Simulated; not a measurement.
NaAlSi2H3Br: results and run times by method

NaAlSi2H3Br has 8 atoms, and is taken here as neutral and with spin multiplicity 1. A run at the r²SCAN-D4/def2-SVP level (116 basis functions) needed 2.9 s, on 2 threads of an Arm Neoverse V1.

Neighbour distances include: Al–Br 2.35 Å, Na–Br 2.90 Å, Si–Si 2.22 Å, Al–Si 2.44 Å. Single points, run with an electronic-structure code. Each one ran with 2 threads of an Arm Neoverse V1.

Method     Basis                     Energy (hartree)  Wall time  Notes
r²SCAN-D4  def2-SVP (116 functions)  −3558.93957       2.9 s      no search from other starts
HF         STO-3G (57 functions)     −3516.42996       0.54 s

No cost ratio is given, since the runs differ in settings.

The r²SCAN-D4/def2-SVP run was launched with:
    dft run input.yaml --threads 2 --pin off --max-ram 4350MiB --events-out events.jsonl --progress --plain --runs-dir runs

Times are wall-clock times, each measured once on a host shared with other jobs, which makes it rough. The times of the program are those of a development build of December 2026. Unless noted, its times include a search for a lower state from other starts. The results hold for the settings shown, and need not be converged.
